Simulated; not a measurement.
# How long does PBE0 take for C2H5AlO?

C2H5AlO (SMILES [CH2+][CH][AlH][OH]) has 9 atoms, and is taken here with a charge of +1 and with spin multiplicity 2. A run at the PBE0/def2-TZVPD level (202 basis functions) needed 18 s, on 2 threads of an Arm Neoverse V2. Every run below took under a minute.

Neighbour distances include: Al–O 1.62 Å, Al–C 2.07 Å, C–C 1.30 Å, Al–H 1.52 Å. Single points, run with an electronic-structure code. Settings: unrestricted. Each run used 2 threads of an Arm Neoverse V1.

| Method | Basis | Energy (hartree) | Wall time | Notes |
| --- | --- | --- | --- | --- |
| r²SCAN-D4 | def2-SVP (85 functions) | −396.23805 | 2.5 s | no search from other starts |
| HF | STO-3G (29 functions) | −390.31143 | 0.52 s |  |

No ratio is drawn from the two times, since the runs differ in settings. ⟨S²⟩ of the unrestricted determinant reaches 0.99, against 0.75 for a pure spin state.

Another geometry was used too. Neighbour distances include: Al–O 1.71 Å, Al–C 1.94 Å, C–C 1.35 Å, Al–H 1.59 Å. Single point, computed with an electronic-structure code. Settings: def2-TZVPD (202 functions); unrestricted. PBE0 took 18 s on 2 threads of an Arm Neoverse V2. Result: energy −396.30305 hartree.

The PBE0/def2-TZVPD run was launched with `dft run input.yaml --threads 2 --pin off --max-ram 4350MiB --events-out events.jsonl --progress --plain --runs-dir runs`.

Times are wall-clock times, each measured once on a shared host, where other jobs can slow it. The times of the program are those of a development build of December 2026. Unless noted, its times include a search for a lower state from other starts. The results hold for the settings shown, and need not be converged.
